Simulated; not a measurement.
# What PBE and r²SCAN cost for Cs3ScCl6

The system is a crystal of composition Cs3ScCl6. A run at the r²SCAN level (10 atoms, 4×4×4 k mesh) needed 17 s, on 2 threads of an Arm Neoverse V2. Every run below took under five minutes.

Cell: 10 atoms, space group Fm-3m, edges of 8.088 Å, angles of 60°, 37.42 Å³ per atom. Single points with forces, stress and bands on a path, run with an electronic-structure code. Settings: a 4×4×4 k mesh; no spin polarisation. Each one ran with 2 threads of an Arm Neoverse V2.

| Method | Basis | Gap (eV) | Pressure (GPa) | Largest force (eV/Å) | Wall time |
| --- | --- | --- | --- | --- | --- |
| PBE | PAW, 420 eV | 4.15 | 0.6 | 0.054 | 7.2 s |
| r²SCAN | PAW, 500 eV | 4.62 | 0.0 | 0.000 | 17 s |

No ratio is drawn from the two times, since the runs differ in settings.

Starting cell: 10 atoms, space group Fm-3m, edges of 7.996 Å, angles of 120°, 120° and 90°, 36.16 Å³ per atom. Relaxation of cell and atoms, computed with an electronic-structure code. Settings: plane waves to 500 eV with PAW; a 4×4×4 k mesh; no spin polarisation. r²SCAN+rVV10 took 2.5 min on 4 threads of an Intel Xeon at 2.5 GHz (Skylake/Cascade Lake). Result: relaxed volume 36.23 Å³/atom, gap 4.64 eV.

The r²SCAN run was launched with `dft run input.yaml --threads 2 --pin off --max-ram 3686MiB --backend cpu --events-out ev --progress --plain --runs-dir out`.

Times are wall-clock times, each measured once on a host shared with other jobs, which makes it rough. The program was a development build of December 2026, and later builds may differ in speed. Gaps are read on the k mesh, which can miss the band edges. Results belong to these settings; their convergence is not shown here.
